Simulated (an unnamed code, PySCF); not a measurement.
# How long does B3LYP take for C4H5F3O2?

C4H5F3O2 (SMILES FC(F)(F)OC1CCO1) has 14 atoms, and is taken here as neutral and with spin multiplicity 1. A TDDFT calculation at the B3LYP/aug-cc-pVDZ level (252 basis functions) took 58 s in PySCF, on 1 thread of an Arm Neoverse V1.

Neighbour distances: C–F 1.33 to 1.35 Å, C–O 1.32 to 1.44 Å, C–C 1.53 Å, C–H 1.08 to 1.10 Å. TDDFT calculations with polarisability, run with PySCF 2.14.0 (with in-house routines). Settings: density fitting. Each one ran with 1 thread of an Arm Neoverse V1.

| Method | Basis | Lowest singlet excitation (eV) | HOMO–LUMO gap (eV) | Wall time | Notes |
| --- | --- | --- | --- | --- | --- |
| KT3 | def2-SVPD (235 functions) | 6.74 | 6.71 | 49 s | 3 singlets |
| B3LYP | aug-cc-pVDZ (252 functions) | 6.89 | 7.73 | 58 s | 6 singlets and 2 triplets; also fields on a grid |
| PBE0 | def2-SVPD (235 functions) | 7.79 | 9.06 | 44 s | 6 singlets and 2 triplets |

No ratio to KT3/def2-SVPD is drawn for B3LYP/aug-cc-pVDZ or PBE0/def2-SVPD, since the runs differ in settings.

Another geometry was used too. Neighbour distances: C–F 1.32 to 1.35 Å, C–O 1.31 to 1.45 Å, C–C 1.53 Å, C–H 1.09 to 1.10 Å. Single point, run with the unnamed code. Settings: def2-SVP (151 functions); no search from other starts. r²SCAN-D4 result: energy −604.64322 hartree.

The r²SCAN-D4/def2-SVP run was launched with `dft run input.yaml --threads 4 --pin off --max-ram 7830MiB --events-out events.jsonl --progress --plain --runs-dir runs`.

Each time is the wall time of a single run on a host shared with other jobs, which makes it rough. The unnamed code was a development build of December 2026. The results hold for the settings shown, and need not be converged.
